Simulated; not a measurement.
# C3H5O at 6 levels of theory: results, times and hardware

C3H5O has 9 atoms, and is taken here with a charge of +1 and with spin multiplicity 1. A run at the CCSD(T)/def2-TZVPP level (194 basis functions) took 74 s, on 2 threads of an Arm Neoverse V1. Every run below took under five minutes.

Neighbour distances: C–O 1.56 Å, C–C 1.31 to 1.48 Å, O–H 0.97 to 0.98 Å, C–H 1.09 Å. Single points, run with an electronic-structure code. Settings: def2-TZVPP (194 functions). Hardware for each run: 2 threads of an Arm Neoverse V1.
- PBE-D4: 2.0 s; energy −191.92352 hartree
- r²SCAN-D4: 4.6 s; energy −192.04661 hartree
- B3LYP-D4: 3.0 s; energy −192.17233 hartree
- PBE0-D4: 2.8 s; energy −191.93449 hartree, HOMO–LUMO gap 5.76 eV
- ωB97M-V: 9.0 s; energy −192.08600 hartree
- CCSD(T) (4 frozen orbitals): 74 s; energy −191.77638 hartree, correlation energy −0.74669 hartree

At the same numerical settings on the same kind of machine, r²SCAN-D4 took about 2.3 times as long as PBE-D4, ωB97M-V about 4.5 times and CCSD(T) about 37 times.

The CCSD(T) run was launched with `dft run in.yaml --threads 2 --pin off --events-out ev --progress --plain --max-ram 4352MiB`.

Each time is the wall time of a single run on a host shared with other jobs, which makes it rough. The times of the program are those of a development build of December 2026. Unless noted, its times include a search for a lower state from other starts. Results belong to these settings; their convergence is not shown here.
